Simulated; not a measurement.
The cost of calculations on Ga3AlSb2

The system is a crystal of composition Ga3AlSb2. A run at the r²SCAN level (6 atoms, 12×12×4 k mesh) took 72 s, on 1 thread of an Arm Neoverse V2.

Cell: 6 atoms, space group P3m1, edges of 4.121, 4.121 and 9.629 Å, angles of 90°, 90° and 120°, 23.60 Å³ per atom. Single points with forces and stress, computed with an electronic-structure code. Settings: a 12×12×4 k mesh; no spin polarisation. Each run used 1 thread of an Arm Neoverse V2.

Method  Basis        Gap (eV)  Pressure (GPa)  Largest force (eV/Å)  Wall time  Notes
PBE     PAW, 420 eV  none      0.0             0.001                 3.5 min    also bands on a path, DOS, Bader charges, populations and fields on a grid
r²SCAN  PAW, 500 eV  none      −1.7            0.179                 72 s

No cost ratio is given, since the runs differ in settings.

The r²SCAN run was launched with:
    dft run input.yaml --threads 1 --pin off --max-ram 2560MiB --backend cpu --events-out ev --progress --plain --runs-dir out

Each time is the wall time of a single run on a shared host, where other jobs can slow it. The times of the program are those of a development build of December 2026. The results hold for the settings shown, and need not be converged.
